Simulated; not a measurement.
# How long does CCSD(T) take for C2H6AlN?

C2H6AlN (SMILES C[C](=N)[AlH2]) has 10 atoms, and is taken here as neutral and with spin multiplicity 1. A run at the CCSD(T)/def2-TZVPP level (219 basis functions) took 87 s, on 2 threads of an Arm Neoverse V1. Every run below took under five minutes.

Neighbour distances include: Al–C 1.99 Å, C–N 1.28 Å, C–C 1.50 Å, Al–H 1.59 Å. Single points, computed with an electronic-structure code. Hardware for each run: 2 threads of an Arm Neoverse V1.

| Method | Basis | Energy (hartree) | Correlation energy (hartree) | HOMO–LUMO gap (eV) | Dipole (D) | Wall time | Notes |
| --- | --- | --- | --- | --- | --- | --- | --- |
| BLYP-D4 | def2-TZVPP (219 functions) | −376.98160 | – | 2.54 | – | 2.7 s |  |
| revPBE-D4 | def2-TZVPP (219 functions) | −376.94834 | – | 2.57 | – | 2.6 s |  |
| B97M-V | def2-TZVPP (219 functions) | −376.96035 | – | 3.02 | – | 12 s |  |
| r²SCAN-D4 | def2-TZVPP (219 functions) | −376.90996 | – | 2.97 | 1.57 | 6.5 s | also forces |
| HSE06-D4 | def2-TZVPP (219 functions) | −376.73005 | – | 3.89 | – | 4.0 s |  |
| PBE0-D4 | def2-TZVPP (219 functions) | −376.74433 | – | 4.66 | – | 3.5 s |  |
| r²SCANh-D4 | def2-TZVPP (219 functions) | −376.90110 | – | 3.77 | – | 6.0 s |  |
| PBE-QIDH | def2-TZVPP (219 functions) | −376.62908 | – | – | – | 7.0 s | 8 frozen orbitals |
| MP2 | def2-QZVPP (421 functions) | −376.28896 | −0.65952 | – | – | 26 s | 8 frozen orbitals |
| RPA@PBE | def2-TZVPP (219 functions) | −376.62474 | −1.05445 | – | – | 7.0 s | 8 frozen orbitals |
| CCSD(T) | def2-TZVPP (219 functions) | −376.30070 | −0.68476 | – | – | 87 s | 8 frozen orbitals |

At the same numerical settings on the same kind of machine, PBE-QIDH/def2-TZVPP took about 2.6 times as long as BLYP-D4/def2-TZVPP, RPA@PBE/def2-TZVPP about 2.6 times and CCSD(T)/def2-TZVPP about 32 times. No ratio to BLYP-D4/def2-TZVPP is drawn for r²SCAN-D4/def2-TZVPP or MP2/def2-QZVPP, since the runs differ in settings.

The CCSD(T)/def2-TZVPP run was launched with `dft run in.yaml --threads 2 --pin off --events-out ev --progress --plain --max-ram 4352MiB`.

Each time is the wall time of a single run on a host shared with other jobs, which makes it rough. The times of the program are those of a development build of December 2026. Unless noted, its times include a search for a lower state from other starts. Results belong to these settings; their convergence is not shown here.
